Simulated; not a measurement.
What PBE and B3LYP cost for CH9Al2GeN

CH9Al2GeN (SMILES [NH2][GeH]([AlH2])[CH2][AlH2]) has 14 atoms, and is taken here as neutral and with spin multiplicity 1. A geometry optimisation at the B3LYP-D4/def2-SVP level (141 basis functions) took 4.4 min, on 2 threads of an Intel Xeon at 2.5 GHz (Skylake/Cascade Lake). Every run below took under five minutes.

Neighbour distances at the start include: Al–Ge 2.41 Å, Ge–N 1.81 Å, Ge–C 1.94 Å, Al–C 1.96 Å. Geometry optimisations, computed with an electronic-structure code. Settings: def2-SVP (141 functions).

Method    Energy (hartree)  Dipole (D)  Wall time  Hardware
PBE       −2658.96226       3.34        83 s       2 threads, AMD EPYC 9R14 (Zen 4)
B3LYP-D4  −2659.78060       4.31        4.4 min    2 threads, Intel Xeon at 2.5 GHz (Skylake/Cascade Lake)

No ratio is drawn from the two times, since the runs differ in hardware.

The B3LYP-D4 run was launched with:
    dft run input.yaml --threads 2 --pin off --max-ram 3072MiB --backend cpu --events-out ev --progress --plain --runs-dir out

Times are wall-clock times, each measured once on a shared host, where other jobs can slow it. The program was a development build of December 2026, and later builds may differ in speed. Unless noted, its times include a search for a lower state from other starts. The results hold for the settings shown, and need not be converged.
